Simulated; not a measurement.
# The cost of calculations on Si2H3Cl3

Si2H3Cl3 has 8 atoms, and is taken here as neutral and with spin multiplicity 1. A run at the CCSD(T)/def2-TZVPP level (252 basis functions) needed 34 s, on 8 threads of an Intel Xeon Platinum 8259CL (Cascade Lake). Every run below took under a minute.

Neighbour distances: Si–Cl 2.06 to 2.34 Å, Si–Si 2.54 Å, Si–H 1.48 to 1.49 Å. The geometry comes from a search for a transition state. Single points, computed with an electronic-structure code. Each one ran with 8 threads of an Intel Xeon Platinum 8259CL (Cascade Lake).

| Method | Basis | Energy (hartree) | Correlation energy (hartree) | HOMO–LUMO gap (eV) | Wall time | Notes |
| --- | --- | --- | --- | --- | --- | --- |
| BLYP-D4 | def2-TZVPP (252 functions) | −1961.54074 | – | – | 1.2 s |  |
| PBE-D4 | def2-TZVPP (252 functions) | −1960.68725 | – | – | 1.2 s |  |
| B97M-V | def2-TZVPP (252 functions) | −1961.03165 | – | – | 3.6 s |  |
| r²SCAN-D4 | def2-TZVPP (252 functions) | −1961.39748 | – | – | 2.1 s |  |
| HF | STO-3G (48 functions) | −1936.76965 | – | – | 0.15 s |  |
| B3LYP-D4 | def2-TZVPP (252 functions) | −1961.63689 | – | – | 1.8 s |  |
| PBE0-D4 | def2-TZVPP (252 functions) | −1960.84886 | – | 4.94 | 2.3 s |  |
| ωB97M-V | def2-TZVPP (252 functions) | −1961.42577 | – | – | 4.0 s |  |
| B2PLYP | def2-TZVPP (252 functions) | −1960.89986 | – | – | 2.8 s | 25 frozen orbitals |
| MP2 | def2-QZVPP (440 functions) | −1959.19622 | −0.90038 | – | 10 s | 25 frozen orbitals |
| RPA@PBE | def2-TZVPP (252 functions) | −1959.56691 | −1.40179 | – | 2.2 s | 25 frozen orbitals |
| CCSD(T) | def2-TZVPP (252 functions) | −1959.17023 | −0.93060 | – | 34 s | 25 frozen orbitals |

With matching settings and hardware, B2PLYP/def2-TZVPP took about 2.2 times as long as PBE-D4/def2-TZVPP, RPA@PBE/def2-TZVPP about 1.7 times and CCSD(T)/def2-TZVPP about 27 times. No ratio to PBE-D4/def2-TZVPP is drawn for MP2/def2-QZVPP, since the runs differ in settings.

The CCSD(T)/def2-TZVPP run was launched with `dft run in.yaml --threads 8 --pin off --events-out ev --progress --plain --max-ram 19148MiB`.

Times are wall-clock times, each measured once on a shared host, where other jobs can slow it. The times of the program are those of a development build of December 2026. Unless noted, its times include a search for a lower state from other starts. Results belong to these settings; their convergence is not shown here.
